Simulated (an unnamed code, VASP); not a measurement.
# NiSi2 at 2 levels of theory: results, times and hardware

The system is a periodic cell of composition NiSi2. A relaxation of the atoms and part of the cell at the r²SCAN level (3 atoms, 9×9×11 k mesh) finished in 20 s in the unnamed code, on 8 threads of an Intel Xeon at 2.1 GHz (Emerald Rapids).

Cell: 3 atoms, edges of 3.868, 3.868 and 3.850 Å, angles of 120.2°, 120.2° and 90°, 13.51 Å³ per atom. Single point with forces, stress and fields on a grid, run with VASP 6.6.1. Settings: plane waves to 600 eV with PAW (Ni, Si); a 14×14×20 k mesh; no spin polarisation; symmetry off; PBE. Result: no gap, pressure −0.7 GPa.

Starting cell: 3 atoms, space group R-3m, edges of 3.849, 3.849 and 3.790 Å, angles of 59.5°, 120.5° and 120°, 13.13 Å³ per atom. Relaxation of the atoms and part of the cell, run with the unnamed code. Settings: plane waves to 500 eV with PAW; a 9×9×11 k mesh; no spin polarisation. r²SCAN took 20 s on 8 threads of an Intel Xeon at 2.1 GHz (Emerald Rapids). Result: relaxed volume 13.21 Å³/atom, no gap.

The r²SCAN run was launched with `dft run input.yaml --threads 8 --pin off --max-ram 20480MiB --backend cpu --events-out ev --progress --plain --runs-dir out`.

Times are wall-clock times, each measured once on a host shared with other jobs, which makes it rough. The times of the unnamed code are those of a development build of December 2026. Results belong to these settings; their convergence is not shown here.
